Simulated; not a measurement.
# C3H7FO4S: results and run times by method

C3H7FO4S (SMILES COCS(=O)(=O)OCF) has 16 atoms, and is taken here as neutral and with spin multiplicity 1. A run at the r²SCAN-D4/def2-SVP level (165 basis functions) needed 2.6 s, on 4 threads of an Arm Neoverse V1. Every run below took under ten seconds.

Neighbour distances include: S–O 1.42 to 1.66 Å, C–S 1.85 Å, C–F 1.37 Å, C–O 1.37 to 1.42 Å. Single points, run with an electronic-structure code. Each one ran with 4 threads of an Arm Neoverse V1.
- r²SCAN-D4 (def2-SVP, 165 functions; no search from other starts): 2.6 s; energy −916.56349 hartree
- HF (STO-3G, 56 functions): 0.28 s; energy −902.44885 hartree

No cost ratio is given, since the runs differ in settings.

The r²SCAN-D4/def2-SVP run was launched with `dft run input.yaml --threads 4 --pin off --max-ram 7830MiB --events-out events.jsonl --progress --plain --runs-dir runs`.

Times are wall-clock times, each measured once on a host shared with other jobs, which makes it rough. The times of the program are those of a development build of December 2026. Unless noted, its times include a search for a lower state from other starts. The results hold for the settings shown, and need not be converged.
